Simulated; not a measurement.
# What LDA and CCSD(T) cost for GeH3SOF

GeH3SOF (SMILES [OH][GeH]([F])[SH]) has 7 atoms, and is taken here as neutral and with spin multiplicity 1. A run at the CCSD(T)/def2-TZVPP level (194 basis functions) took 2.6 min, on 2 threads of an Arm Neoverse V1. Every run below took under five minutes.

Neighbour distances include: Ge–S 2.20 Å, Ge–F 1.73 Å, Ge–O 1.76 Å, Ge–H 1.53 Å. Single points, run with an electronic-structure code. Each one ran with 2 threads of an Arm Neoverse V1.

| Method | Basis | Energy (hartree) | Correlation energy (hartree) | HOMO–LUMO gap (eV) | Dipole (D) | Wall time | Notes |
| --- | --- | --- | --- | --- | --- | --- | --- |
| LDA | def2-TZVPP (194 functions) | −2646.54252 | – | 5.38 | – | 1.7 s |  |
| revPBE-D4 | def2-TZVPP (194 functions) | −2651.97528 | – | 5.53 | – | 2.6 s |  |
| B97M-V | def2-TZVPP (194 functions) | −2651.70846 | – | 6.18 | – | 13 s |  |
| r²SCAN-D4 | def2-TZVPP (194 functions) | −2652.14631 | – | 6.10 | 2.03 | 6.5 s | also forces |
| CAM-B3LYP-D4 | def2-TZVPP (194 functions) | −2652.34766 | – | 10.12 | – | 6.5 s |  |
| HSE06-D4 | def2-TZVPP (194 functions) | −2651.66956 | – | 7.00 | – | 6.5 s |  |
| PBE0-D4 | def2-TZVPP (194 functions) | −2651.68386 | – | 7.77 | – | 4.6 s |  |
| PBE-QIDH | def2-TZVPP (194 functions) | −2651.24971 | – | – | – | 8.5 s | 16 frozen orbitals |
| MP2 | def2-QZVPP (363 functions) | −2650.44776 | −1.24479 | – | – | 34 s | 16 frozen orbitals |
| RPA@PBE | def2-TZVPP (194 functions) | −2650.49699 | −1.42745 | – | – | 7.0 s | 16 frozen orbitals |
| CCSD(T) | def2-TZVPP (194 functions) | −2650.11531 | −0.97452 | – | – | 2.6 min | 16 frozen orbitals |

With matching settings and hardware, PBE-QIDH/def2-TZVPP took about 5.1 times as long as LDA/def2-TZVPP, RPA@PBE/def2-TZVPP about 4.2 times and CCSD(T)/def2-TZVPP about 93 times. No ratio to LDA/def2-TZVPP is drawn for r²SCAN-D4/def2-TZVPP or MP2/def2-QZVPP, since the runs differ in settings.

The CCSD(T)/def2-TZVPP run was launched with `dft run in.yaml --threads 2 --pin off --events-out ev --progress --plain --max-ram 4352MiB`.

Each time is the wall time of a single run on a shared host, where other jobs can slow it. The program was a development build of December 2026, and later builds may differ in speed. Unless noted, its times include a search for a lower state from other starts. Results belong to these settings; their convergence is not shown here.
